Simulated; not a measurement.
# How long does HSE06 take for GaAl14N16?

The system is a supercell of composition GaAl14N16 with a charge of −3 per cell. A run at the HSE06 level (31 atoms, 1×1×1 shifted k mesh) needed 11 s, on 8 threads of an Arm Neoverse V1. Every run below took under a minute.

Cell: 31 atoms, edges of 6.260, 6.260 and 10.035 Å, angles of 90°, 90° and 120°, 10.98 Å³ per atom. Single points with forces, computed with an electronic-structure code. Settings: no spin polarisation. Hardware for each run: 8 threads of an Arm Neoverse V1.

| Method | Basis | k mesh | Gap (eV) | Largest force (eV/Å) | Wall time |
| --- | --- | --- | --- | --- | --- |
| LDA | PAW (an earlier set), 420 eV | 1×1×1 shifted | 3.68 | 0.307 | 1.4 s |
| PBE | PAW (an earlier set), 420 eV | 2×2×2 shifted | 3.48 | 0.464 | 3.0 s |
| r²SCAN | PAW (an earlier set), 500 eV | 1×1×1 shifted | 4.30 | 0.267 | 2.6 s |
| HSE06 | PAW (an earlier set), 420 eV | 1×1×1 shifted | 5.18 | 0.299 | 11 s |

With matching settings and hardware, HSE06 took about 8.1 times as long as LDA. No ratio to LDA is drawn for r²SCAN, since the runs differ in settings. From LDA to HSE06 the gap goes from 3.68 to 5.18 eV.

The HSE06 run was launched with `dft run input.yaml --threads 8 --pin off --max-ram 19783MiB --backend cpu --events-out ev --progress --plain --runs-dir out`.

Times are wall-clock times, each measured once on a host shared with other jobs, which makes it rough. The program was a development build of December 2026, and later builds may differ in speed. Gaps lie between the cell's highest filled and lowest empty level on the k mesh. The 1×1×1 mesh is coarse, and a denser one would cost more. Results belong to these settings; their convergence is not shown here.
